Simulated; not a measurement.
# What r²SCAN and ωB97X cost for C4H12AuPS

C4H12AuPS (SMILES C[S][Au-][P+](C)(C)C) has 19 atoms, and is taken here as neutral and with spin multiplicity 3, which need not be its ground state. A run at the ωB97X/ANO-RCC-VTZP level (440 basis functions) finished in 49 s, on one NVIDIA H100 GPU and 4 threads of an AMD EPYC 7R13 (Zen 3).

Neighbour distances include: Au–S 2.29 Å, Au–P 2.27 Å, C–S 1.82 Å, C–P 1.82 Å. Single points, computed with an electronic-structure code. Settings: unrestricted. Each one ran with one NVIDIA H100 GPU and 4 threads of an AMD EPYC 7R13 (Zen 3).

| Method | Basis | Energy (hartree) | Dipole (D) | Wall time | Notes |
| --- | --- | --- | --- | --- | --- |
| r²SCAN | x2c-TZVPPall (473 functions) | −19918.88215 | 2.85 | 21 s | also forces |
| ωB97X | ANO-RCC-VTZP (440 functions) | −19919.96898 | – | 49 s |  |

No cost ratio is given, since the runs differ in settings.

The ωB97X/ANO-RCC-VTZP run was launched with `dft run in.yaml --threads 4 --pin off --events-out ev --progress --plain --max-ram 66560MiB --backend cuda --devices 0, --max-vram 37GiB`.

Each time is the wall time of a single run on a shared host, where other jobs can slow it. Other jobs may have used the GPU too. The program was a development build of December 2026, and later builds may differ in speed. Unless noted, its times include a search for a lower state from other starts. The results hold for the settings shown, and need not be converged.
